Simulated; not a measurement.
# CH3NSiTe: results and run times by method

CH3NSiTe (SMILES C1=N[SiH2][Te]1) has 7 atoms, and is taken here as neutral and with spin multiplicity 3, which need not be its ground state. A run at the CCSD(T)/def2-mTZVP level (105 basis functions) took 80 s, on 2 threads of an Intel Xeon 6975P-C (Granite Rapids). Every run below took under five minutes.

Neighbour distances include: Si–Te 2.51 Å, C–Te 2.18 Å, Si–N 1.76 Å, C–N 1.26 Å. Single points, run with an electronic-structure code. Settings: unrestricted. Each run used 2 threads of an Intel Xeon 6975P-C (Granite Rapids).

| Method | Basis | Energy (hartree) | Correlation energy (hartree) | Dipole (D) | Wall time | Notes |
| --- | --- | --- | --- | --- | --- | --- |
| LDA | ANO-RCC-VTZP (204 functions) | −7169.93052 | – | 1.08 | 3.3 min | scalar-relativistic; also forces |
| CCSD(T) | def2-mTZVP (105 functions) | −650.47941 | −0.57763 | – | 80 s | 11 frozen orbitals; core potential |

No cost ratio is given, since the runs differ in settings.

The CCSD(T)/def2-mTZVP run was launched with `dft run in.yaml --threads 2 --pin off --events-out ev --progress --plain --max-ram 4352MiB`.

Times are wall-clock times, each measured once on a host shared with other jobs, which makes it rough. The program was a development build of December 2026, and later builds may differ in speed. Unless noted, its times include a search for a lower state from other starts. Results belong to these settings; their convergence is not shown here.
